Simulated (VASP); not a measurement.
# How long does r²SCAN take for FePtO2?

The system is a periodic cell of composition FePtO2. A run at the r²SCAN level (4 atoms, 10×10×5 k mesh) needed 31 min in VASP, with 1 MPI rank on an Intel Xeon.

Cell: 4 atoms, edges of 2.996, 2.996 and 6.412 Å, angles of 103.6°, 103.6° and 59.9°, 11.98 Å³ per atom. Single points with forces, stress and populations, computed with VASP 6.6.1. Settings: a 10×10×5 k mesh; spin-polarised. Each one ran with 1 MPI rank on an Intel Xeon.

| Method | Basis | Gap (eV) | Pressure (GPa) | Largest force (eV/Å) | Net moment (μB) | Wall time | Notes |
| --- | --- | --- | --- | --- | --- | --- | --- |
| LDA | PAW (Fe, O, Pt), 600 eV | none | −32.1 | 0.800 | 1.27 | 7.7 min |  |
| PBEsol | PAW (Fe, O, Pt), 600 eV | none | −15.6 | 0.502 | 3.44 | 8.8 min | also fields on a grid |
| r²SCAN | PAW (Fe, O, Pt), 660 eV | none | −6.6 | 0.325 | 4.98 | 31 min | also fields on a grid |

No ratio to LDA is drawn for r²SCAN, since the runs differ in settings. The time of r²SCAN includes a first step with PBE, which took 8.5 min.

Each step of the r²SCAN run was launched with `mpirun -np 1 vasp_std > vasp.out`.

Times are wall-clock times, each measured once on a shared host, where other jobs can slow it. The results hold for the settings shown, and need not be converged.
